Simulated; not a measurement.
InSi2H4F: results and run times by method

InSi2H4F has 8 atoms, and is taken here as neutral and with spin multiplicity 1. A run at the r²SCAN-D4/def2-SVP level (96 basis functions) needed 4.8 s, on 1 thread of an Intel Xeon at 2.5 GHz (Skylake/Cascade Lake). Every run below took under ten seconds.

Neighbour distances: In–Si 2.89 Å, In–F 2.48 Å, Si–F 1.77 Å, Si–H 1.49 to 1.62 Å. Single points, run with an electronic-structure code. Each one ran with 1 thread of an Intel Xeon at 2.5 GHz (Skylake/Cascade Lake).

Method     Basis                    Energy (hartree)  HOMO–LUMO gap (eV)  Wall time  Notes
r²SCAN-D4  def2-SVP (96 functions)  −871.07140        2.73                4.8 s      no search from other starts; core potential
HF         STO-3G (54 functions)    −6354.33045       –                   2.4 s

No ratio is drawn from the two times, since the runs differ in settings.

The r²SCAN-D4/def2-SVP run was launched with:
    dft run input.yaml --threads 1 --pin off --max-ram 2610MiB --events-out events.jsonl --progress --plain --runs-dir runs

Each time is the wall time of a single run on a shared host, where other jobs can slow it. The program was a development build of December 2026, and later builds may differ in speed. Unless noted, its times include a search for a lower state from other starts. Results belong to these settings; their convergence is not shown here.
